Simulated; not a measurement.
# What PBEsol and PBE0 cost for AsS

AsS has 2 atoms, and is taken here with a charge of −1 and with spin multiplicity 1. A geometry optimisation at the PBE0/def2-TZVPD level (100 basis functions) finished in 13 s, on 1 thread of an Intel Xeon Platinum 8488C (Sapphire Rapids).

Neighbour distances at the start: As–S 2.08 Å. Geometry optimisation, run with an electronic-structure code. Settings: def2-TZVPD (100 functions). PBE0 took 13 s on 1 thread of an Intel Xeon Platinum 8488C (Sapphire Rapids). Result: energy −2633.68890 hartree.

Another geometry was used too. Neighbour distances: As–S 2.27 Å. The geometry need not be a minimum. Single point with forces, run with an electronic-structure code. Settings: aug-cc-pVTZ (109 functions); unrestricted; density fitting. PBEsol took 16 s on 2 threads of an AMD EPYC 7R13 (Zen 3). Result: energy −2631.47254 hartree.

⟨S²⟩ of the unrestricted determinant reaches 1.00, against 0.00 for a pure spin state.

The PBE0/def2-TZVPD run was launched with `dft run in.yaml --threads 1 --pin off --events-out ev --progress --plain --max-ram 2176MiB`.

Times are wall-clock times, each measured once on a shared host, where other jobs can slow it. The times of the program are those of a development build of December 2026. Unless noted, its times include a search for a lower state from other starts. Results belong to these settings; their convergence is not shown here.
